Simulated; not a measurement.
What HF and r²SCAN cost for GaSnSiH2F

GaSnSiH2F has 6 atoms, and is taken here as neutral and with spin multiplicity 3, which need not be its ground state. A run at the r²SCAN-D4/def2-SVP level (100 basis functions) finished in 3.9 s, on 1 thread of an Intel Xeon 6975P-C (Granite Rapids).

Neighbour distances: Ga–Sn 3.23 Å, Sn–Si 2.46 Å, Ga–F 1.82 Å, Si–H 1.48 Å. Single points, run with an electronic-structure code. Settings: unrestricted. Each run used 1 thread of an Intel Xeon 6975P-C (Granite Rapids).

Method     Basis                     Energy (hartree)  Wall time  Notes
r²SCAN-D4  def2-SVP (100 functions)  −2529.27213       3.9 s      no search from other starts; core potential
HF         STO-3G (61 functions)     −8248.99371       52 s

No cost ratio is given, since the runs differ in settings. ⟨S²⟩ of the unrestricted determinant reaches 2.95, against 2.00 for a pure spin state.

The r²SCAN-D4/def2-SVP run was launched with:
    dft run input.yaml --threads 1 --pin off --max-ram 2610MiB --events-out events.jsonl --progress --plain --runs-dir runs

Each time is the wall time of a single run on a shared host, where other jobs can slow it. The times of the program are those of a development build of December 2026. Unless noted, its times include a search for a lower state from other starts. The results hold for the settings shown, and need not be converged.
